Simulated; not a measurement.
# GeSi2NH8F at 3 levels of theory: results, times and hardware

GeSi2NH8F (SMILES F[SiH2]N[SiH2][GeH3]) has 13 atoms, and is taken here as neutral and with spin multiplicity 1. A run at the CCSD(T)/def2-SVP level (136 basis functions) finished in 13 s, on 2 threads of an Intel Xeon 6975P-C (Granite Rapids).

Neighbour distances include: Ge–Si 2.39 Å, Si–F 1.63 Å, Si–N 1.72 to 1.76 Å, Ge–H 1.54 Å. Single points, run with an electronic-structure code. Each one ran with 2 threads of an Intel Xeon 6975P-C (Granite Rapids).

| Method | Basis | Energy (hartree) | Correlation energy (hartree) | Wall time | Notes |
| --- | --- | --- | --- | --- | --- |
| MP2 | def2-TZVPP (306 functions) | −2812.96751 | −0.97396 | 11 s | 21 frozen orbitals |
| CCSD(T) | def2-SVP (136 functions) | −2812.17860 | −0.86071 | 13 s | 21 frozen orbitals |

No cost ratio is given, since the runs differ in settings.

Another geometry was used too. Neighbour distances include: Ge–Si 2.32 Å, Si–F 1.61 Å, Si–N 1.72 to 1.74 Å, Ge–H 1.50 to 1.51 Å. Single point, computed with an electronic-structure code. Settings: def2-SVP (136 functions); no search from other starts. r²SCAN-D4 took 2.0 s on 2 threads of an Intel Xeon 6975P-C (Granite Rapids). Result: energy −2814.78797 hartree, HOMO–LUMO gap 6.17 eV.

The CCSD(T)/def2-SVP run was launched with `dft run input.yaml --threads 2 --pin off --max-ram 5220MiB --events-out events.jsonl --progress --plain --runs-dir runs`.

Each time is the wall time of a single run on a shared host, where other jobs can slow it. The program was a development build of December 2026, and later builds may differ in speed. Unless noted, its times include a search for a lower state from other starts. The results hold for the settings shown, and need not be converged.
